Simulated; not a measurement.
# Timings for Ca5SnN: PBE and r²SCAN

The system is a crystal of composition Ca5SnN. A run at the r²SCAN level (7 atoms, 8×8×6 k mesh) needed 3.2 min, on 1 thread of an Intel Xeon at 2.7 GHz.

Cell: 7 atoms, space group Cm, edges of 6.745, 6.745 and 8.233 Å, angles of 117.7°, 117.7° and 43.4°, 31.87 Å³ per atom. Single points with forces and stress, run with an electronic-structure code. Settings: an 8×8×6 k mesh; no spin polarisation. Hardware for each run: 1 thread of an Intel Xeon at 2.7 GHz.

| Method | Basis | Gap (eV) | Pressure (GPa) | Largest force (eV/Å) | Wall time | Notes |
| --- | --- | --- | --- | --- | --- | --- |
| PBE | PAW, 420 eV | none | 0.0 | 0.010 | 6.9 min | also bands on a path, DOS, Bader charges, populations and fields on a grid |
| r²SCAN | PAW, 500 eV | none | −0.3 | 0.083 | 3.2 min |  |

No ratio is drawn from the two times, since the runs differ in settings.

The r²SCAN run was launched with `dft run input.yaml --threads 1 --pin off --max-ram 2560MiB --backend cpu --events-out ev --progress --plain --runs-dir out`.

Times are wall-clock times, each measured once on a shared host, where other jobs can slow it. The times of the program are those of a development build of December 2026. The results hold for the settings shown, and need not be converged.
